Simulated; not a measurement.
The cost of calculations on Be2Ru

The system is a crystal of composition Be2Ru. A relaxation of cell and atoms at the r²SCAN level (6 atoms, 6×6×4 k mesh) finished in 66 s, on 1 thread of a virtual AMD Turin (Zen 5). Every run below took under five minutes.

Starting cell: 6 atoms, space group P4_2/nmc, edges of 3.448, 3.448 and 4.964 Å, angles of 90°, 9.84 Å³ per atom. Relaxations of cell and atoms, computed with an electronic-structure code. Settings: a 6×6×4 k mesh; no spin polarisation.

Method  Basis        Relaxed volume (Å³/atom)  Gap (eV)  Wall time  Hardware
PBE     PAW, 420 eV  11.90                     none      16 s       1 thread, Intel Xeon 6975P-C (Granite Rapids)
r²SCAN  PAW, 500 eV  11.71                     none      66 s       1 thread, virtual AMD Turin (Zen 5)

No ratio is drawn from the two times, since the runs differ in hardware and settings.

The r²SCAN run was launched with:
    dft run input.yaml --threads 1 --pin off --max-ram 3072MiB --backend cpu --events-out ev --progress --plain --runs-dir out

Each time is the wall time of a single run on a shared host, where other jobs can slow it. The program was a development build of December 2026, and later builds may differ in speed. The results hold for the settings shown, and need not be converged.
